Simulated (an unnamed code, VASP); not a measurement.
# What r²SCAN cost for Ca2PtS3

The system is a crystal of composition Ca2PtS3. A relaxation of cell and atoms at the r²SCAN+rVV10 level (6 atoms, 4×4×6 k mesh) finished in 55 min in VASP, with 1 MPI rank on an AMD EPYC (Zen 5).

Starting cell: 6 atoms, space group Cmmm, edges of 6.757, 6.757 and 3.796 Å, angles of 90°, 90° and 131°, 21.80 Å³ per atom. Relaxation of cell and atoms, computed with VASP 6.6.1. Settings: plane waves to 550 eV with PAW (Ca_sv, Pt, S); a 4×4×6 k mesh; no spin polarisation. r²SCAN+rVV10 took 55 min with 1 MPI rank on an AMD EPYC (Zen 5). Result: relaxed volume 22.35 Å³/atom, no gap.

The time of r²SCAN+rVV10 includes a first relaxation with PBE, which took 9.9 min.

Starting cell: 6 atoms, space group P1, edges of 6.692, 6.736 and 3.841 Å, angles of 90.3°, 88.8° and 130.3°, 22.00 Å³ per atom. Relaxation of cell and atoms, run with the unnamed code. Settings: plane waves to 420 eV with PAW; a 4×4×4 k mesh; no spin polarisation; PBEsol. Result: relaxed volume 19.88 Å³/atom, no gap.

Each step of the r²SCAN+rVV10 run was launched with `mpirun -np 1 vasp_std > vasp.out`.

Each time is the wall time of a single run on a host shared with other jobs, which makes it rough. Results belong to these settings; their convergence is not shown here.
